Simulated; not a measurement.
# How long does RPA@PBE take for V2S?

V2S has 3 atoms, and is taken here with a charge of +1 and with spin multiplicity 4, which need not be its ground state. A run at the RPA@PBE/def2-TZVP level (127 basis functions) finished in 2.6 min, on 4 threads of an Arm Neoverse V1. Every run below took under five minutes.

Neighbour distances: V–S 2.12 to 2.19 Å. Single points, computed with an electronic-structure code. Settings: unrestricted. Each run used 4 threads of an Arm Neoverse V1.
- HF (STO-3G, 45 functions): 30 s; energy −2259.22666 hartree
- RPA@PBE (def2-TZVP, 127 functions; 15 frozen orbitals; no search from other starts): 2.6 min; energy −2284.30817 hartree, correlation energy −1.49940 hartree

No cost ratio is given, since the runs differ in settings. ⟨S²⟩ of the unrestricted determinant reaches 5.79, against 3.75 for a pure spin state.

Neighbour distances at the start: V–S 2.09 to 2.37 Å. Geometry optimisation, computed with an electronic-structure code. Settings: def2-TZVP (127 functions); unrestricted; no search from other starts. PBE0-D4 took 28 s on 4 threads of an Arm Neoverse V1. Result: energy −2285.33714 hartree.

⟨S²⟩ of the unrestricted determinant reaches 5.89, against 3.75 for a pure spin state.

The RPA@PBE/def2-TZVP run was launched with `dft run in.yaml --threads 4 --pin off --events-out ev --progress --plain --max-ram 3916MiB`.

Each time is the wall time of a single run on a shared host, where other jobs can slow it. The times of the program are those of a development build of December 2026. Unless noted, its times include a search for a lower state from other starts. The results hold for the settings shown, and need not be converged.
